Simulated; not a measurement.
# The cost of calculations on CH5ClFNSi

CH5ClFNSi (SMILES NC(F)[SiH2]Cl) has 10 atoms, and is taken here as neutral and with spin multiplicity 1. A run at the CCSD(T)/def2-TZVPP level (247 basis functions) needed 3.2 min, on 4 threads of an Arm Neoverse V1. Every run below took under five minutes.

Neighbour distances include: Si–Cl 2.05 Å, Si–C 1.90 Å, C–F 1.43 Å, C–N 1.40 Å. Single points, computed with an electronic-structure code. Hardware for each run: 4 threads of an Arm Neoverse V1.

| Method | Basis | Energy (hartree) | Correlation energy (hartree) | HOMO–LUMO gap (eV) | Dipole (D) | Wall time | Notes |
| --- | --- | --- | --- | --- | --- | --- | --- |
| PBE-D4 | def2-TZVPP (247 functions) | −945.01064 | – | 5.90 | 1.43 | 2.9 s | also forces |
| r²SCAN-D4 | def2-TZVPP (247 functions) | −945.40620 | – | 6.60 | 1.39 | 6.0 s | also forces |
| B3LYP-D4 | def2-TZVPP (247 functions) | −945.60862 | – | 7.84 | 1.32 | 5.5 s | also forces |
| PBE0-D4 | def2-TZVPP (247 functions) | −945.08316 | – | 8.30 | – | 3.6 s |  |
| ωB97X-V | def2-TZVPP (247 functions) | −945.38202 | – | 12.88 | – | 9.0 s |  |
| B2PLYP | def2-TZVPP (247 functions) | −945.17234 | – | – | – | 6.5 s | 13 frozen orbitals |
| MP2 | def2-QZVPP (461 functions) | −944.30704 | −1.02300 | – | – | 24 s | 13 frozen orbitals |
| CCSD(T) | def2-TZVPP (247 functions) | −944.27863 | −1.02525 | – | – | 3.2 min | 13 frozen orbitals |

With matching settings and hardware, r²SCAN-D4/def2-TZVPP took about 2.1 times as long as PBE-D4/def2-TZVPP, and B3LYP-D4/def2-TZVPP about 1.9 times. No ratio to PBE-D4/def2-TZVPP is drawn for the other higher levels, since the runs differ in settings.

The CCSD(T)/def2-TZVPP run was launched with `dft run in.yaml --threads 4 --pin off --events-out ev --progress --plain --max-ram 10444MiB`.

Times are wall-clock times, each measured once on a shared host, where other jobs can slow it. The program was a development build of December 2026, and later builds may differ in speed. Unless noted, its times include a search for a lower state from other starts. The results hold for the settings shown, and need not be converged.
